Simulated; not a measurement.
# What HF and r²SCAN cost for BSi4NH12

BSi4NH12 (SMILES [SiH3][SiH2]BN([SiH3])[SiH3]) has 18 atoms, and is taken here as neutral and with spin multiplicity 1. A run at the r²SCAN-D4/def2-SVP level (160 basis functions) needed 4.5 s, on 2 threads of an Arm Neoverse V2. Every run below took under ten seconds.

Neighbour distances include: Si–Si 2.32 Å, Si–N 1.76 to 1.77 Å, B–Si 1.95 Å, B–N 1.41 Å. Single points, computed with an electronic-structure code. Each one ran with 2 threads of an Arm Neoverse V2.
- r²SCAN-D4 (def2-SVP, 160 functions; no search from other starts): 4.5 s; energy −1244.23839 hartree, HOMO–LUMO gap 4.84 eV
- HF (STO-3G, 58 functions): 0.34 s; energy −1227.61863 hartree

No ratio is drawn from the two times, since the runs differ in settings.

The r²SCAN-D4/def2-SVP run was launched with `dft run input.yaml --threads 2 --pin off --max-ram 6090MiB --events-out events.jsonl --progress --plain --runs-dir runs`.

Each time is the wall time of a single run on a host shared with other jobs, which makes it rough. The times of the program are those of a development build of December 2026. Unless noted, its times include a search for a lower state from other starts. The results hold for the settings shown, and need not be converged.
